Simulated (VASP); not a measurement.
# CsCd2 at 2 levels of theory: results, times and hardware

The system is a crystal of composition CsCd2. A run at the r²SCAN level (3 atoms, 12×12×12 k mesh) needed 45 min in VASP, with 1 MPI rank on an Intel Xeon.

Cell: 3 atoms, space group I4/mmm, edges of 7.307 Å, angles of 146.5°, 146.5° and 48.1°, 39.46 Å³ per atom. Single points with forces and stress, computed with VASP 6.6.1. Settings: a 12×12×12 k mesh; no spin polarisation.

| Method | Basis | Gap (eV) | Pressure (GPa) | Largest force (eV/Å) | Wall time | Hardware | Notes |
| --- | --- | --- | --- | --- | --- | --- | --- |
| PBE | PAW (Cd, Cs_sv), 500 eV | none | 0.0 | 0.006 | 9.7 min | 1 MPI rank, AMD EPYC (Zen 5) |  |
| r²SCAN | PAW (Cd, Cs_sv), 550 eV | none | −0.7 | 0.085 | 45 min | 1 MPI rank, Intel Xeon | also fields on a grid |

No ratio is drawn from the two times, since the runs differ in hardware and settings. The time of r²SCAN includes a first step with PBE, which took 11 min.

Each step of the r²SCAN run was launched with `mpirun -np 1 vasp_std > vasp.out`.

Each time is the wall time of a single run on a host shared with other jobs, which makes it rough. Results belong to these settings; their convergence is not shown here.
